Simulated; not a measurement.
# What PBE and CCSD(T) cost for CH4NOS

CH4NOS (SMILES O=C=S.[NH4+]) has 8 atoms, and is taken here with a charge of +1 and with spin multiplicity 1. A run at the CCSD(T)/def2-TZVPPD level (233 basis functions) finished in 39 s, on 4 threads of an Intel Xeon Platinum 8488C (Sapphire Rapids). Every run below took under a minute.

Neighbour distances: C–S 1.58 Å, C–O 1.14 Å, N–H 1.02 to 1.05 Å. No bond of normal length joins NH4 and COS, which come within 2.27 Å. Single points, run with an electronic-structure code. Hardware for each run: 4 threads of an Intel Xeon Platinum 8488C (Sapphire Rapids).

| Method | Basis | Energy (hartree) | Correlation energy (hartree) | HOMO–LUMO gap (eV) | Wall time | Notes |
| --- | --- | --- | --- | --- | --- | --- |
| PBE-D4 | def2-TZVPPD (233 functions) | −568.18139 | – | – | 1.4 s |  |
| revPBE-D4 | def2-TZVPPD (233 functions) | −568.43514 | – | – | 1.2 s |  |
| B97M-V | def2-TZVPPD (233 functions) | −568.40319 | – | – | 3.4 s |  |
| r²SCAN-D4 | def2-TZVPPD (233 functions) | −568.42141 | – | – | 2.1 s |  |
| HF | STO-3G (28 functions) | −560.28263 | – | – | 0.10 s |  |
| HSE06-D4 | def2-TZVPPD (233 functions) | −568.19238 | – | – | 1.8 s |  |
| PBE0-D4 | def2-TZVPPD (233 functions) | −568.20784 | – | 7.23 | 1.6 s |  |
| ωB97M-V | def2-TZVPPD (233 functions) | −568.45014 | – | – | 3.9 s |  |
| B2PLYP | def2-TZVPPD (233 functions) | −568.28855 | – | – | 3.3 s | 8 frozen orbitals |
| MP2 | def2-QZVPPD (403 functions) | −567.76426 | −0.83448 | – | 12 s | 8 frozen orbitals |
| CCSD(T) | def2-TZVPPD (233 functions) | −567.74803 | −0.83615 | – | 39 s | 8 frozen orbitals |

On like hardware and at like settings, ωB97M-V/def2-TZVPPD took about 2.7 times as long as PBE-D4/def2-TZVPPD, B2PLYP/def2-TZVPPD about 2.3 times and CCSD(T)/def2-TZVPPD about 27 times. No ratio to PBE-D4/def2-TZVPPD is drawn for MP2/def2-QZVPPD, since the runs differ in settings.

The CCSD(T)/def2-TZVPPD run was launched with `dft run in.yaml --threads 4 --pin off --events-out ev --progress --plain --max-ram 9574MiB`.

Times are wall-clock times, each measured once on a host shared with other jobs, which makes it rough. The times of the program are those of a development build of December 2026. Unless noted, its times include a search for a lower state from other starts. The results hold for the settings shown, and need not be converged.
